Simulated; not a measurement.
# What wPBEh and MP2 cost for CH6OSiZn

CH6OSiZn (SMILES C[SiH2][O][ZnH]) has 10 atoms, and is taken here as neutral and with spin multiplicity 3, which need not be its ground state. A run at the MP2/def2-mTZVP level (116 basis functions) took 26 s, on 2 threads of an AMD EPYC 7R13 (Zen 3).

Neighbour distances include: Zn–O 1.76 Å, Si–O 1.62 Å, Si–C 1.86 Å, Zn–H 1.51 Å. Single point with forces, computed with an electronic-structure code. Settings: 6-31G* (92 functions); unrestricted. wPBEh took 40 s on 2 threads of an AMD EPYC 7R13 (Zen 3). Result: energy −2184.83382 hartree, dipole 3.87 D.

Another geometry was used too. Neighbour distances include: Zn–O 1.69 Å, Si–O 1.47 Å, Zn–H 1.64 Å, Si–H 1.46 to 1.70 Å. No bond of normal length joins CH2, ZnSiH3O and H, which come within 1.36 Å. The geometry need not be a minimum. Single point, run with an electronic-structure code. Settings: def2-mTZVP (116 functions); unrestricted. MP2 (16 frozen orbitals) took 26 s on 2 threads of an AMD EPYC 7R13 (Zen 3). Result: energy −2182.95508 hartree, correlation energy −0.69276 hartree.

The MP2/def2-mTZVP run was launched with `dft run in.yaml --threads 2 --pin off --events-out ev --progress --plain --max-ram 32768MiB --backend cpu`.

Times are wall-clock times, each measured once on a shared host, where other jobs can slow it. The times of the program are those of a development build of December 2026. Unless noted, its times include a search for a lower state from other starts. Results belong to these settings; their convergence is not shown here.
